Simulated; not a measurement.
# What HF and r²SCAN cost for C6H12Cl4Si4

C6H12Cl4Si4 (SMILES Cl[SiH]1C[Si]2(Cl)CC[SiH]3CC1[Si](Cl)(Cl)C32) has 26 atoms, and is taken here as neutral and with spin multiplicity 1. A run at the r²SCAN-D4/def2-SVP level (288 basis functions) took 2.8 s, on 8 threads of an Intel Xeon 6975P-C (Granite Rapids). Every run below took under ten seconds.

Neighbour distances include: Si–Cl 2.03 Å, Si–C 1.89 to 1.93 Å, C–C 1.53 to 1.54 Å, Si–H 1.47 Å. Single points, computed with an electronic-structure code. Hardware for each run: 8 threads of an Intel Xeon 6975P-C (Granite Rapids).

| Method | Basis | Energy (hartree) | HOMO–LUMO gap (eV) | Wall time | Notes |
| --- | --- | --- | --- | --- | --- |
| r²SCAN-D4 | def2-SVP (288 functions) | −3233.50348 | 6.40 | 2.8 s | no search from other starts |
| HF | STO-3G (114 functions) | −3192.60516 | – | 0.60 s |  |

No ratio is drawn from the two times, since the runs differ in settings.

The r²SCAN-D4/def2-SVP run was launched with `dft run input.yaml --threads 8 --pin off --max-ram 13920MiB --events-out events.jsonl --progress --plain --runs-dir runs`.

Each time is the wall time of a single run on a host shared with other jobs, which makes it rough. The times of the program are those of a development build of December 2026. Unless noted, its times include a search for a lower state from other starts. Results belong to these settings; their convergence is not shown here.
